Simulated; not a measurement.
# What r²SCAN and PBE0 cost for Si2OBrF

Si2OBrF has 5 atoms, and is taken here as neutral and with spin multiplicity 3, which need not be its ground state. A run at the PBE0/def2-TZVPD level (223 basis functions) needed 75 s, on 1 thread of an AMD EPYC (Zen 3).

Neighbour distances: Si–Br 2.30 Å, Si–F 1.64 Å, Si–O 1.66 to 1.68 Å. Single point, run with an electronic-structure code. Settings: def2-TZVPD (223 functions); unrestricted. PBE0 took 75 s on 1 thread of an AMD EPYC (Zen 3). Result: energy −3327.64584 hartree.

Another geometry was used too. Neighbour distances: Si–Br 2.28 Å, Si–F 1.64 Å, Si–O 1.61 to 1.62 Å. Single point, run with an electronic-structure code. Settings: def2-SVP (96 functions); unrestricted; no search from other starts. r²SCAN-D4 took 15 s on 1 thread of an AMD EPYC (Zen 3). Result: energy −3327.47758 hartree.

The PBE0/def2-TZVPD run was launched with `dft run input.yaml --threads 1 --pin off --max-ram 2610MiB --events-out events.jsonl --progress --plain --runs-dir runs`.

Times are wall-clock times, each measured once on a host shared with other jobs, which makes it rough. The program was a development build of December 2026, and later builds may differ in speed. Unless noted, its times include a search for a lower state from other starts. The results hold for the settings shown, and need not be converged.
